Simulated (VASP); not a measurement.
# GaAs3 at 2 levels of theory: results, times and hardware

The system is a crystal of composition GaAs3. A run at the r²SCAN level (4 atoms, 12×12×12 k mesh) took 50 min in VASP, with 1 MPI rank on an AMD EPYC (Zen 5).

Cell: 4 atoms, space group R3m, edges of 7.444 Å, angles of 30.6°, 23.74 Å³ per atom. Single points with forces and stress, computed with VASP 6.6.1. Settings: a 12×12×12 k mesh; no spin polarisation.

| Method | Basis | Gap (eV) | Pressure (GPa) | Largest force (eV/Å) | Wall time | Hardware |
| --- | --- | --- | --- | --- | --- | --- |
| PBE | PAW (As, Ga_d), 500 eV | 0.29 | 0.2 | 0.035 | 11 min | 1 MPI rank, Intel Xeon |
| r²SCAN | PAW (As, Ga_d), 550 eV | 0.43 | −2.1 | 0.299 | 50 min | 1 MPI rank, AMD EPYC (Zen 5) |

No ratio is drawn from the two times, since the runs differ in hardware and settings. The time of r²SCAN includes a first step with PBE, which took 13 min.

Each step of the r²SCAN run was launched with `mpirun -np 1 vasp_std > vasp.out`.

Each time is the wall time of a single run on a host shared with other jobs, which makes it rough. Gaps are read on the k mesh, which can miss the band edges. The results hold for the settings shown, and need not be converged.
